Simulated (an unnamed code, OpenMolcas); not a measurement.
# GaPH4: results and run times by method

GaPH4 (SMILES [PH2][GaH2]) has 6 atoms, and is taken here as neutral and with spin multiplicity 1. A run at the CCSD(T)/def2-TZVPP level (146 basis functions) took 26 s in the unnamed code, on 2 threads of an Arm Neoverse N1.

Neighbour distances: Ga–P 2.31 Å, Ga–H 1.57 Å, P–H 1.42 Å. Single points, run with the unnamed code. Hardware for each run: 2 threads of an Arm Neoverse N1.

| Method | Basis | Energy (hartree) | Correlation energy (hartree) | HOMO–LUMO gap (eV) | Dipole (D) | Wall time | Notes |
| --- | --- | --- | --- | --- | --- | --- | --- |
| LDA | def2-TZVPP (146 functions) | −2264.27595 | – | 3.60 | – | 1.2 s |  |
| revPBE-D4 | def2-TZVPP (146 functions) | −2268.41556 | – | 3.78 | – | 2.1 s |  |
| B97M-V | def2-TZVPP (146 functions) | −2268.15706 | – | 4.08 | – | 11 s |  |
| r²SCAN-D4 | def2-TZVPP (146 functions) | −2268.56994 | – | 4.20 | 0.66 | 5.5 s | also forces |
| BHLYP-D4 | def2-TZVPP (146 functions) | −2268.58335 | – | 7.16 | – | 2.8 s |  |
| HSE06-D4 | def2-TZVPP (146 functions) | −2268.21674 | – | 4.77 | – | 3.4 s |  |
| PBE0-D4 | def2-TZVPP (146 functions) | −2268.22510 | – | 5.53 | – | 2.9 s |  |
| PBE-QIDH | def2-TZVPP (146 functions) | −2267.79731 | – | – | – | 5.5 s | 14 frozen orbitals |
| MP2 | def2-QZVPP (279 functions) | −2267.02120 | −0.65403 | – | – | 15 s | 14 frozen orbitals |
| RPA@PBE | def2-TZVPP (146 functions) | −2266.95681 | −0.68602 | – | – | 4.0 s | 14 frozen orbitals |
| CCSD(T) | def2-TZVPP (146 functions) | −2266.75666 | −0.44006 | – | – | 26 s | 14 frozen orbitals |

At the same numerical settings on the same kind of machine, PBE-QIDH/def2-TZVPP took about 4.4 times as long as LDA/def2-TZVPP, RPA@PBE/def2-TZVPP about 3.2 times and CCSD(T)/def2-TZVPP about 21 times. No ratio to LDA/def2-TZVPP is drawn for r²SCAN-D4/def2-TZVPP or MP2/def2-QZVPP, since the runs differ in settings.

Another geometry was used too. Neighbour distances: Ga–P 2.33 Å, Ga–H 1.59 to 1.60 Å, P–H 1.40 Å. Single points, computed with OpenMolcas 26.06. Each one ran with 1 thread of an Arm Neoverse V1.

| Method | Basis | Energy (hartree) | Correlation energy (hartree) | HOMO–LUMO gap (eV) | Dipole (D) | Notes |
| --- | --- | --- | --- | --- | --- | --- |
| r²SCAN | def2-TZVP (109 functions) | −2268.56053 | – | 4.29 | 0.56 | also forces |
| HF | def2-SVP (70 functions) | −2265.94156 | – | 10.88 | 0.61 | also forces |
| PBE0 | def2-SVP (70 functions) | −2267.84753 | – | 5.64 | 0.69 | also forces |
| B2PLYP | pcseg-1 (65 functions) | −2267.78167 | – | – | – | 14 frozen orbitals |
| MP2 | cc-pVDZ (65 functions) | −2266.47866 | −0.21460 | – | – | 14 frozen orbitals |
| CCSD | 6-31G* (62 functions) | −2266.35477 | −0.36382 | – | – | 14 frozen orbitals; Cartesian functions |

The CCSD(T)/def2-TZVPP run was launched with `dft run in.yaml --threads 2 --pin off --events-out ev --progress --plain --max-ram 4352MiB`.

Each time is the wall time of a single run on a host shared with other jobs, which makes it rough. The times of the unnamed code are those of a development build of December 2026. Unless noted, its times include a search for a lower state from other starts. The results hold for the settings shown, and need not be converged.
